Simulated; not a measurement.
# CH4Sn at 2 levels of theory: results, times and hardware

CH4Sn (SMILES [CH][SnH3]) has 6 atoms, and is taken here as neutral and with spin multiplicity 3, which need not be its ground state. A run at the r²SCAN-D4/def2-SVP level (60 basis functions) took 1.1 s, on 1 thread of an Intel Xeon 6975P-C (Granite Rapids). Every run below took under ten seconds.

Neighbour distances: Sn–C 2.04 Å, Sn–H 1.65 to 1.67 Å, C–H 1.07 Å. Single points, computed with an electronic-structure code. Settings: unrestricted. Each run used 1 thread of an Intel Xeon 6975P-C (Granite Rapids).
- r²SCAN-D4 (def2-SVP, 60 functions; no search from other starts; core potential): 1.1 s; energy −254.65364 hartree
- HF (STO-3G, 36 functions): 0.34 s; energy −6002.93551 hartree

No cost ratio is given, since the runs differ in settings.

The r²SCAN-D4/def2-SVP run was launched with `dft run input.yaml --threads 1 --pin off --max-ram 2610MiB --events-out events.jsonl --progress --plain --runs-dir runs`.

Each time is the wall time of a single run on a shared host, where other jobs can slow it. The times of the program are those of a development build of December 2026. Unless noted, its times include a search for a lower state from other starts. The results hold for the settings shown, and need not be converged.
